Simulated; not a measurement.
# C2H3AgClN at 12 levels of theory: results, times and hardware

C2H3AgClN has 8 atoms, and is taken here as neutral and with spin multiplicity 1. A run at the CCSD(T)/def2-TZVP level (188 basis functions) took 1.8 min, on 4 threads of an Arm Neoverse V2, building on an earlier run. Every run below took under five minutes.

Neighbour distances: Ag–Cl 2.28 Å, Ag–C 2.02 Å, C–N 1.16 to 1.41 Å, C–H 1.10 Å. Single points, run with an electronic-structure code. Settings: def2-TZVP (188 functions); no search from other starts; core potential; started from an earlier run. Each run used 4 threads of an Arm Neoverse V2.

| Method | Energy (hartree) | Correlation energy (hartree) | HOMO–LUMO gap (eV) | Wall time | Notes |
| --- | --- | --- | --- | --- | --- |
| LDA | −737.15721 | – | 3.46 | 0.90 s |  |
| PBE-D4 | −739.72880 | – | 3.50 | 1.5 s |  |
| B97M-V | −739.92471 | – | 4.00 | 7.0 s |  |
| r²SCAN-D4 | −740.00782 | – | 3.93 | 3.3 s |  |
| LC-ωPBE | −739.86317 | – | 10.41 | 1.9 s |  |
| PBE0-D4 | −739.74831 | – | 5.58 | 2.4 s |  |
| r²SCANh-D4 | −739.98070 | – | 4.70 | 4.0 s |  |
| PBE-QIDH | −739.51103 | – | – | 3.9 s | 8 frozen orbitals |
| RPA@PBE | −739.32964 | −1.75477 | – | 4.0 s | 8 frozen orbitals |
| CCSD(T) | −738.88087 | −1.23494 | – | 1.8 min | 8 frozen orbitals |

No ratio to PBE-D4 is drawn for the higher levels, because of a start from an earlier run.

Neighbour distances at the start: Ag–Cl 2.19 Å, Ag–C 1.98 Å, C–N 1.16 to 1.39 Å, C–H 1.09 Å. Geometry optimisations, run with an electronic-structure code. Settings: def2-SVP (106 functions); no search from other starts; core potential.

| Method | Energy (hartree) | HOMO–LUMO gap (eV) | Dipole (D) | Wall time | Hardware |
| --- | --- | --- | --- | --- | --- |
| r²SCAN-D4 | −739.66420 | 3.82 | 10.56 | 12 s | 2 threads, Intel Xeon 6975P-C (Granite Rapids) |
| PBE0-D4 | −739.40709 | 5.44 | 11.04 | 10 s | 4 threads, Arm Neoverse V2 |

No cost ratio is given, since the runs differ in hardware.

Another geometry was used too. Neighbour distances: Ag–Cl 2.28 Å, Ag–C 1.99 Å, C–N 1.17 to 1.41 Å, C–H 1.10 Å. Single points, run with an electronic-structure code. Settings: def2-TZVP (188 functions); no search from other starts; core potential; started from an earlier run. Hardware for each run: 2 threads of an Intel Xeon 6975P-C (Granite Rapids).

| Method | Energy (hartree) | Correlation energy (hartree) | HOMO–LUMO gap (eV) | Wall time | Notes |
| --- | --- | --- | --- | --- | --- |
| revPBE-D4 | −740.01876 | – | 3.52 | 1.6 s |  |
| MP2 | −738.83799 | −1.19548 | – | 2.0 s | 8 frozen orbitals |

No cost ratio is given, because of a start from an earlier run.

The CCSD(T)/def2-TZVP run was launched with `dft run in.yaml --threads 4 --pin off --events-out ev --progress --plain --max-ram 3916MiB`.

Times are wall-clock times, each measured once on a host shared with other jobs, which makes it rough. The times of the program are those of a development build of December 2026. Results belong to these settings; their convergence is not shown here.
